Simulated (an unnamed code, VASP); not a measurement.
# What r²SCAN cost for NaPd

The system is a crystal of composition NaPd. A relaxation of cell and atoms at the r²SCAN level (2 atoms, 14×14×14 k mesh) took 9.1 min in VASP, with 1 MPI rank on an AMD EPYC 7R13 (Zen 3).

Starting cell: 2 atoms, space group Pm-3m, edges of 3.253 Å, angles of 90°, 17.21 Å³ per atom. Relaxation of cell and atoms, computed with VASP 6.6.1. Settings: plane waves to 550 eV with PAW (Na_pv, Pd); a 14×14×14 k mesh; no spin polarisation. r²SCAN took 9.1 min with 1 MPI rank on an AMD EPYC 7R13 (Zen 3). Result: relaxed volume 17.68 Å³/atom, no gap.

The time of r²SCAN includes a first relaxation with PBE, which took 2.0 min. A busy host probably lengthened the run of r²SCAN.

Starting cell: 2 atoms, space group Pm-3m, edges of 3.245 Å, angles of 90°, 17.08 Å³ per atom. Relaxation of cell and atoms, computed with the unnamed code. Settings: plane waves to 420 eV with PAW; a 14×14×14 k mesh; no spin polarisation. PBEsol result: relaxed volume 17.45 Å³/atom, no gap.

Each step of the r²SCAN run was launched with `mpirun -np 1 vasp_std > vasp.out`.

Times are wall-clock times, each measured once on a shared host, where other jobs can slow it. The unnamed code was a development build of December 2026. The results hold for the settings shown, and need not be converged.
